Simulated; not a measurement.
# SiSbH5O2Cl at 2 levels of theory: results, times and hardware

SiSbH5O2Cl (SMILES [OH2+][SiH2][O][SbH][Cl]) has 10 atoms, and is taken here with a charge of +1 and with spin multiplicity 1. A run at the r²SCAN-D4/def2-SVP level (115 basis functions) took 1.2 s, on 2 threads of an Intel Xeon 6975P-C (Granite Rapids). Every run below took under ten seconds.

Neighbour distances include: Sb–Cl 2.31 Å, Sb–O 2.09 Å, Si–O 1.57 to 1.91 Å, Sb–H 1.70 Å. Single points, computed with an electronic-structure code. Each one ran with 2 threads of an Intel Xeon 6975P-C (Granite Rapids).

| Method | Basis | Energy (hartree) | HOMO–LUMO gap (eV) | Wall time | Notes |
| --- | --- | --- | --- | --- | --- |
| r²SCAN-D4 | def2-SVP (115 functions) | −1142.83672 | 4.44 | 1.2 s | no search from other starts; core potential |
| HF | STO-3G (60 functions) | −7142.05749 | – | 0.34 s |  |

No ratio is drawn from the two times, since the runs differ in settings.

The r²SCAN-D4/def2-SVP run was launched with `dft run input.yaml --threads 2 --pin off --max-ram 4350MiB --events-out events.jsonl --progress --plain --runs-dir runs`.

Times are wall-clock times, each measured once on a shared host, where other jobs can slow it. The times of the program are those of a development build of December 2026. Unless noted, its times include a search for a lower state from other starts. Results belong to these settings; their convergence is not shown here.
